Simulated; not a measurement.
# C10H9FRu at 3 levels of theory: results, times and hardware

C10H9FRu has 21 atoms, and is taken here as neutral and with spin multiplicity 1. A run at the PBE0-D4/def2-TZVP level (435 basis functions) needed 16 s, on 4 threads of an Intel Xeon Platinum 8488C (Sapphire Rapids).

Neighbour distances: Ru–C 2.17 to 2.26 Å, C–F 1.31 Å, C–C 1.42 to 1.45 Å, C–H 1.09 Å. Single points, run with an electronic-structure code. Settings: def2-TZVP (435 functions); no search from other starts; core potential. Each one ran with 4 threads of an Intel Xeon Platinum 8488C (Sapphire Rapids).

| Method | Energy (hartree) | HOMO–LUMO gap (eV) | Wall time | Notes |
| --- | --- | --- | --- | --- |
| PBE-D4 | −580.92550 | 3.12 | 8.5 s | started from an earlier run |
| r²SCAN-D4 | −581.24694 | 3.48 | 13 s | started from an earlier run |
| PBE0-D4 | −580.91258 | 5.46 | 16 s |  |

No ratio to PBE-D4 is drawn for r²SCAN-D4 or PBE0-D4, because of different settings or a start from an earlier run.

The PBE0-D4 run was launched with `dft run in.yaml --threads 4 --pin off --events-out ev --progress --plain --max-ram 6963MiB`.

Each time is the wall time of a single run on a host shared with other jobs, which makes it rough. The program was a development build of December 2026, and later builds may differ in speed. Results belong to these settings; their convergence is not shown here.
